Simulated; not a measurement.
# The cost of calculations on MnGa26As27

The system is a supercell of composition MnGa26As27 with a charge of −1 per cell. A run at the HSE06 level (54 atoms, 1×1×1 shifted k mesh) needed 80 s, on one NVIDIA H100 GPU and 4 threads of an AMD EPYC 7R13 (Zen 3), building on an earlier run. Every run below took under five minutes.

Cell: 54 atoms, edges of 12.017 Å, angles of 60°, 22.72 Å³ per atom. Single points with forces, run with an electronic-structure code. Settings: spin-polarised; total moment held. Each run used one NVIDIA H100 GPU and 4 threads of an AMD EPYC 7R13 (Zen 3).

| Method | Basis | k mesh | Gap (eV) | Largest force (eV/Å) | Net moment (μB) | Wall time | Notes |
| --- | --- | --- | --- | --- | --- | --- | --- |
| PBE | PAW (an earlier set), 420 eV | 2×2×2 shifted | 0.72 | 0.030 | 5.00 | 24 s | started from an earlier run; also populations, field gradients and analysis of states |
| r²SCAN | PAW (an earlier set), 500 eV | 2×2×2 shifted | 1.16 | 0.409 | 5.00 | 16 s |  |
| HSE06 | PAW (an earlier set), 420 eV | 1×1×1 shifted | – | 0.661 | – | 80 s | started from an earlier run; also populations, field gradients and analysis of states |

No ratio to PBE is drawn for r²SCAN or HSE06, since the runs differ in settings. At one k point in this cell, the results of HSE06 may be off.

Each time is the wall time of a single run on a shared host, where other jobs can slow it. Other jobs may have used the GPU too. The times of the program are those of a development build of December 2026. With spin, its times can include a search for a lower state. Gaps lie between the cell's highest filled and lowest empty level on the k mesh. Some runs may not have reached the lowest state. The results hold for the settings shown, and need not be converged.
